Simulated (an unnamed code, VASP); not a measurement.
# How long does PBE0 take for Mo17SiS35?

The system is a supercell of composition Mo17SiS35. A run at the PBE0 level (53 atoms, 1×1×1 k mesh) finished in 9.0 min in VASP, on one NVIDIA H100 GPU and 4 MPI ranks on an AMD EPYC 7R13 (Zen 3).

Cell: 53 atoms, edges of 9.367, 9.367 and 12.083 Å, angles of 90°, 90° and 120°, 17.32 Å³ per atom. Single points with forces and stress, computed with VASP 6.6.1. Settings: plane waves to 400 eV with PAW (Mo_sv, S, Si); a 1×1×1 k mesh; no spin polarisation.
- PBE (also fields on a grid): 5.0 min with 1 MPI rank on an AMD EPYC (Zen 5); pressure 7.2 GPa, largest force 0.024 eV/Å
- PBE0 (PRECFOCK = Fast): 9.0 min on one NVIDIA H100 GPU and 4 MPI ranks on an AMD EPYC 7R13 (Zen 3); gap 1.63 eV, pressure 1.9 GPa, largest force 0.595 eV/Å

No cost ratio is given, since the runs differ in hardware and settings. The time of PBE0 includes a first step with PBE, which took 2.4 min. A busy host probably lengthened the run of PBE0.

Cell: 53 atoms, edges of 9.367, 9.367 and 12.083 Å, angles of 90°, 90° and 120°, 17.32 Å³ per atom. Its atoms' positions may differ from those above. Single points with forces, computed with the unnamed code. Settings: no spin polarisation. Hardware for each run: 8 threads of an Intel Xeon 6975P-C (Granite Rapids).
- PBE (plane waves to 420 eV with PAW (an earlier set); 2×2×2 shifted mesh): gap 0.24 eV, largest force 0.433 eV/Å
- r²SCAN (plane waves to 500 eV with PAW (an earlier set); 1×1×1 shifted mesh): gap 0.58 eV, largest force 0.234 eV/Å

Each step of the PBE0 run was launched with `mpirun -np 4 vasp_gam > vasp.out`.

Times are wall-clock times, each measured once on a shared host, where other jobs can slow it. Other jobs may have used the GPU too. The unnamed code was a development build of December 2026. Gaps lie between the cell's highest filled and lowest empty level on the k mesh. The 1×1×1 mesh is coarse, and a denser one would cost more. Results belong to these settings; their convergence is not shown here.
